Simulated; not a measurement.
# What B3LYP and PBE0 cost for ZnNH2

ZnNH2 has 4 atoms, and is taken here with a charge of −1 and with spin multiplicity 1. A geometry optimisation at the PBE0-D4/def2-TZVPD level (106 basis functions) took 21 s, on 2 threads of an Arm Neoverse V1.

Neighbour distances at the start: Zn–N 1.79 Å, N–H 1.04 Å. No bond of normal length joins ZnNH and H, which come within 1.91 Å. Geometry optimisations, run with an electronic-structure code.
- B3LYP (def2-TZVP, 91 functions): 21 s on 1 thread of an Arm Neoverse V1; energy −1835.38957 hartree
- PBE0-D4 (def2-TZVPD, 106 functions): 21 s on 2 threads of an Arm Neoverse V1; energy −1835.02070 hartree

No ratio is drawn from the two times, since the runs differ in hardware and settings.

The PBE0-D4/def2-TZVPD run was launched with `dft run in.yaml --threads 2 --pin off --events-out ev --progress --plain --max-ram 4352MiB`.

Times are wall-clock times, each measured once on a shared host, where other jobs can slow it. The times of the program are those of a development build of December 2026. Unless noted, its times include a search for a lower state from other starts. Results belong to these settings; their convergence is not shown here.
